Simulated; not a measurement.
# The cost of calculations on Zr27O54Cl2

The system is a slab of composition Zr27O54Cl2. A run at the HSE06-D3(BJ) level (83 atoms, 1×1×1 k mesh) took 3.4 min, on 8 threads of an Intel Xeon Platinum 8175M (Skylake).

Cell: 83 atoms, edges of 10.798, 10.798 and 22.847 Å, angles of 90°, 90° and 60°. Single points, computed with an electronic-structure code. Settings: a 1×1×1 k mesh; no spin polarisation.

| Method | Basis | Gap (eV) | Largest force (eV/Å) | Wall time | Hardware | Notes |
| --- | --- | --- | --- | --- | --- | --- |
| PBE | PAW, 420 eV | 3.19 | 0.615 | 1.9 s | 1 × NVIDIA H100 + 4 threads, AMD EPYC 7R13 (Zen 3) | also forces |
| r²SCAN | PAW, 500 eV | 3.68 | 0.605 | 4.2 s | 1 × NVIDIA H100 + 4 threads, AMD EPYC 7R13 (Zen 3) | also forces |
| HSE06-D3(BJ) | PAW, 420 eV | 4.84 | – | 3.4 min | 8 threads, Intel Xeon Platinum 8175M (Skylake) |  |
| HSE06-D3(BJ) | PAW, 420 eV | 4.84 | – | 12 s | 1 × NVIDIA H100 + 4 threads, AMD EPYC 7R13 (Zen 3) |  |

No ratio to PBE is drawn for r²SCAN, HSE06-D3(BJ) (CPU) or HSE06-D3(BJ) (GPU), since the runs differ in hardware or settings. From PBE to HSE06-D3(BJ) (CPU) the gap goes from 3.19 to 4.84 eV. The forces show that the atoms are well away from equilibrium.

The HSE06-D3(BJ) (CPU) run was launched with `dft run input.yaml --threads 8 --pin off --max-ram 15360MiB --backend cpu --events-out ev --progress --plain --runs-dir out`.

Times are wall-clock times, each measured once on a shared host, where other jobs can slow it. Other jobs may have used the GPU too. The times of the program are those of a development build of December 2026. Gaps lie between the cell's highest filled and lowest empty level on the k mesh. The results hold for the settings shown, and need not be converged.
